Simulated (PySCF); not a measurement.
# The cost of calculations on C7H6N2

C7H6N2 (SMILES C=NC1=C(C#N)C=CC1) has 15 atoms, and is taken here as neutral and with spin multiplicity 1. An NMR calculation at the PBE0/pcSseg-1 level (183 basis functions) took 35 s in PySCF, on 1 thread of an Arm Neoverse V2. Every run below took under a minute.

Neighbour distances: C–N 1.15 to 1.35 Å, C–C 1.34 to 1.50 Å, C–H 1.07 to 1.09 Å. NMR calculations, run with PySCF 2.14.0 (with in-house routines). Settings: density fitting. Each one ran with 1 thread of an Arm Neoverse V2.
- PBE (def2-SVP, 156 functions; continuum solvent, chloroform): 34 s; mean C shielding 75.2 ppm, mean H shielding 25.86 ppm, HOMO–LUMO gap 2.48 eV
- PBE0 (pcSseg-1, 183 functions; also field gradients, a triplet excitation and fields on a grid): 35 s; mean C shielding 61.1 ppm, mean H shielding 25.75 ppm, HOMO–LUMO gap 4.31 eV
- X3LYP (pcSseg-1, 183 functions; also field gradients and a triplet excitation): 29 s; mean C shielding 56.1 ppm, mean H shielding 25.94 ppm, HOMO–LUMO gap 4.06 eV

No ratio to PBE/def2-SVP is drawn for PBE0/pcSseg-1 or X3LYP/pcSseg-1, since the runs differ in settings.

Times are wall-clock times, each measured once on a shared host, where other jobs can slow it. Results belong to these settings; their convergence is not shown here.
